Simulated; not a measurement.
# The cost of calculations on HfH3O3I

HfH3O3I has 8 atoms, and is taken here as neutral and with spin multiplicity 1. A geometry optimisation at the PBE0-D4/def2-TZVP level (201 basis functions) needed 41 s, on 4 threads of an Arm Neoverse V2.

Neighbour distances at the start: Hf–I 2.70 Å, Hf–O 1.87 Å, Hf–H 2.52 to 2.53 Å, O–H 0.96 Å. Geometry optimisation, run with an electronic-structure code. Settings: def2-TZVP (201 functions); core potential. PBE0-D4 took 41 s on 4 threads of an Arm Neoverse V2. Result: energy −573.35412 hartree, dipole 4.04 D.

Neighbour distances: Hf–I 2.70 Å, Hf–O 1.87 Å, Hf–H 2.52 to 2.53 Å, O–H 0.96 Å. Single point, computed with an electronic-structure code. Settings: def2-SVP (115 functions); no search from other starts; core potential. r²SCAN-D4 took 3.3 s on 2 threads of an Arm Neoverse V2. Result: energy −573.29682 hartree, HOMO–LUMO gap 5.57 eV.

The PBE0-D4/def2-TZVP run was launched with `dft run in.yaml --threads 4 --pin off --events-out ev --progress --plain --max-ram 10444MiB`.

Each time is the wall time of a single run on a shared host, where other jobs can slow it. The times of the program are those of a development build of December 2026. Unless noted, its times include a search for a lower state from other starts. Results belong to these settings; their convergence is not shown here.
